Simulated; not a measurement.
# Timings for C10H26AlN: PBE and PBE0

C10H26AlN has 38 atoms, and is taken here with a charge of +1 and with spin multiplicity 2. A run at the PBE0-D4/def2-SVP level (302 basis functions) finished in 83 s, on 4 threads of an Intel Xeon 6975P-C (Granite Rapids). Every run below took under five minutes.

Neighbour distances include: Al–N 2.10 Å, Al–C 2.01 Å, C–N 1.51 Å, C–C 1.53 to 1.54 Å. Single points, run with an electronic-structure code. Settings: def2-SVP (302 functions); unrestricted; no search from other starts. Each run used 4 threads of an Intel Xeon 6975P-C (Granite Rapids).
- PBE-D4 (started from an earlier run): 8.5 s; energy −692.51111 hartree
- PBE0-D4: 83 s; energy −692.61673 hartree

No ratio is drawn from the two times, since the runs differ in settings.

The PBE0-D4 run was launched with `dft run in.yaml --threads 4 --pin off --events-out ev --progress --plain --max-ram 6963MiB`.

Each time is the wall time of a single run on a shared host, where other jobs can slow it. The program was a development build of December 2026, and later builds may differ in speed. Results belong to these settings; their convergence is not shown here.
